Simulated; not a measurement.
# The cost of calculations on AlSiNH8O3

AlSiNH8O3 (SMILES O[SiH2][NH2+][AlH-]([OH])[OH]) has 14 atoms, and is taken here as neutral and with spin multiplicity 1. A run at the r²SCAN-D4/def2-SVP level (132 basis functions) took 3.3 s, on 2 threads of an Arm Neoverse V1. Every run below took under ten seconds.

Neighbour distances include: Si–O 1.59 Å, Al–O 1.66 to 1.69 Å, Si–N 1.79 Å, Al–N 2.07 Å. Single points, computed with an electronic-structure code. Each run used 2 threads of an Arm Neoverse V1.
- r²SCAN-D4 (def2-SVP, 132 functions; no search from other starts): 3.3 s; energy −816.77488 hartree, HOMO–LUMO gap 6.44 eV
- HF (STO-3G, 46 functions): 0.26 s; energy −804.62681 hartree

No cost ratio is given, since the runs differ in settings.

The r²SCAN-D4/def2-SVP run was launched with `dft run input.yaml --threads 2 --pin off --max-ram 6090MiB --events-out events.jsonl --progress --plain --runs-dir runs`.

Each time is the wall time of a single run on a shared host, where other jobs can slow it. The program was a development build of December 2026, and later builds may differ in speed. Unless noted, its times include a search for a lower state from other starts. Results belong to these settings; their convergence is not shown here.
